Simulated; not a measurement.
# The cost of calculations on C3H5GaMg

C3H5GaMg has 10 atoms, and is taken here as neutral and with spin multiplicity 3, which need not be its ground state. A run at the PBE0/def2-TZVPD level (245 basis functions) took 55 s, on 2 threads of an Intel Xeon at 2.5 GHz (Skylake/Cascade Lake). Every run below took under a minute.

Neighbour distances: Mg–Ga 3.16 Å, Ga–C 2.26 Å, C–C 1.38 to 1.43 Å, C–H 1.09 to 1.10 Å. Single point, computed with an electronic-structure code. Settings: def2-TZVPD (245 functions); unrestricted. PBE0 took 55 s on 2 threads of an Intel Xeon at 2.5 GHz (Skylake/Cascade Lake). Result: energy −2241.69446 hartree.

Another geometry was used too. Neighbour distances: Mg–Ga 2.66 Å, Ga–C 2.24 Å, C–C 1.34 to 1.45 Å, C–H 1.08 to 1.10 Å. Single point, computed with an electronic-structure code. Settings: def2-SVP (117 functions); unrestricted; no search from other starts. r²SCAN-D4 took 12 s on 2 threads of an Intel Xeon at 2.5 GHz (Skylake/Cascade Lake). Result: energy −2241.65728 hartree.

The PBE0/def2-TZVPD run was launched with `dft run input.yaml --threads 2 --pin off --max-ram 4350MiB --events-out events.jsonl --progress --plain --runs-dir runs`.

Times are wall-clock times, each measured once on a host shared with other jobs, which makes it rough. The program was a development build of December 2026, and later builds may differ in speed. Unless noted, its times include a search for a lower state from other starts. Results belong to these settings; their convergence is not shown here.
